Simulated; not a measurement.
CH4MgNO: results and run times by method

CH4MgNO has 8 atoms, and is taken here with a charge of −1 and with spin multiplicity 1. A run at the r²SCAN-D4/def2-SVPD level (116 basis functions) needed 1.9 s, on 2 threads of an Arm Neoverse V1.

Neighbour distances include: Mg–N 2.03 Å, Mg–C 2.53 Å, C–O 1.23 Å, C–N 1.30 Å. Single points, run with an electronic-structure code. Each run used 2 threads of an Arm Neoverse V1.

Method     Basis                      Energy (hartree)  Wall time  Notes
r²SCAN-D4  def2-SVPD (116 functions)  −370.31181        1.9 s      no search from other starts
HF         STO-3G (28 functions)      −364.23381        0.10 s

No cost ratio is given, since the runs differ in settings.

The r²SCAN-D4/def2-SVPD run was launched with:
    dft run input.yaml --threads 2 --pin off --max-ram 4350MiB --events-out events.jsonl --progress --plain --runs-dir runs

Each time is the wall time of a single run on a host shared with other jobs, which makes it rough. The times of the program are those of a development build of December 2026. Unless noted, its times include a search for a lower state from other starts. The results hold for the settings shown, and need not be converged.
